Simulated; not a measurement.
# CGaGe: results and run times by method

CGaGe has 3 atoms, and is taken here as neutral and with spin multiplicity 4, which need not be its ground state. A run at the RPA@PBE/cc-pVDZ level (68 basis functions) took 39 s, on 1 thread of an AMD EPYC. Every run below took under five minutes.

Neighbour distances: Ge–C 1.78 Å, Ga–C 1.84 Å. Single points, computed with an electronic-structure code. Settings: cc-pVDZ (68 functions); unrestricted. Each run used 1 thread of an AMD EPYC.

| Method | Energy (hartree) | Correlation energy (hartree) | Dipole (D) | Wall time | Notes |
| --- | --- | --- | --- | --- | --- |
| BLYP | −4039.82592 | – | – | 35 s |  |
| PBE | −4039.04837 | – | – | 33 s |  |
| B97M-V | −4038.93085 | – | – | 2.1 min |  |
| r²SCAN | −4039.65099 | – | 1.86 | 86 s | also forces |
| HF | −4036.24567 | – | – | 45 s |  |
| B3LYP | −4039.79195 | – | – | 34 s |  |
| PBE0 | −4039.13396 | – | 2.05 | 27 s | also forces |
| ωB97M-V | −4039.46319 | – | 2.27 | 47 s | also forces |
| B2PLYP | −4038.82255 | – | – | 36 s | 29 frozen orbitals |
| RPA@PBE | −4036.58024 | −0.39123 | – | 39 s | 29 frozen orbitals |

No ratio to PBE is drawn for the higher levels, because of different settings or searches for a lower state. ⟨S²⟩ of the unrestricted determinant reaches 4.00, against 3.75 for a pure spin state.

The RPA@PBE run was launched with `dft run in.yaml --threads 1 --pin off --events-out ev --progress --plain --max-ram 2393MiB`.

Each time is the wall time of a single run on a shared host, where other jobs can slow it. The times of the program are those of a development build of December 2026. Unless noted, its times include a search for a lower state from other starts. Results belong to these settings; their convergence is not shown here.
